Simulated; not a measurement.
# Timings for CH9GeNSi: PBE, CCSD(T) and more

CH9GeNSi (SMILES [NH2][GeH2][CH2][SiH3]) has 13 atoms, and is taken here as neutral and with spin multiplicity 1. A run at the CCSD(T)/def2-TZVPP level (278 basis functions) took 5.2 min, on 4 threads of an Arm Neoverse V1. Every run below took under ten minutes.

Neighbour distances include: Ge–N 1.85 Å, Ge–C 1.95 Å, Si–C 1.87 Å, Ge–H 1.54 to 1.55 Å. Single points, run with an electronic-structure code. Each run used 4 threads of an Arm Neoverse V1.

| Method | Basis | Energy (hartree) | Correlation energy (hartree) | HOMO–LUMO gap (eV) | Dipole (D) | Wall time | Notes |
| --- | --- | --- | --- | --- | --- | --- | --- |
| PBE-D4 | def2-TZVPP (278 functions) | −2464.23177 | – | 5.55 | 1.49 | 3.3 s | also forces |
| r²SCAN-D4 | def2-TZVPP (278 functions) | −2464.73623 | – | 6.36 | 1.51 | 6.5 s | also forces |
| B3LYP-D4 | def2-TZVPP (278 functions) | −2464.92204 | – | 7.25 | 1.50 | 7.0 s | also forces |
| PBE0-D4 | def2-TZVPP (278 functions) | −2464.33328 | – | 7.79 | – | 4.4 s |  |
| ωB97X-V | def2-TZVPP (278 functions) | −2464.56713 | – | 12.12 | – | 11 s |  |
| B2PLYP | def2-TZVPP (278 functions) | −2464.25049 | – | – | – | 7.5 s | 16 frozen orbitals |
| MP2 | def2-QZVPP (543 functions) | −2463.06722 | −1.08943 | – | – | 36 s | 16 frozen orbitals |
| CCSD(T) | def2-TZVPP (278 functions) | −2462.79050 | −0.86847 | – | – | 5.2 min | 16 frozen orbitals |

With matching settings and hardware, r²SCAN-D4/def2-TZVPP took about 2.0 times as long as PBE-D4/def2-TZVPP, and B3LYP-D4/def2-TZVPP about 2.1 times. No ratio to PBE-D4/def2-TZVPP is drawn for the other higher levels, since the runs differ in settings.

The CCSD(T)/def2-TZVPP run was launched with `dft run in.yaml --threads 4 --pin off --events-out ev --progress --plain --max-ram 10444MiB`.

Times are wall-clock times, each measured once on a host shared with other jobs, which makes it rough. The times of the program are those of a development build of December 2026. Unless noted, its times include a search for a lower state from other starts. Results belong to these settings; their convergence is not shown here.
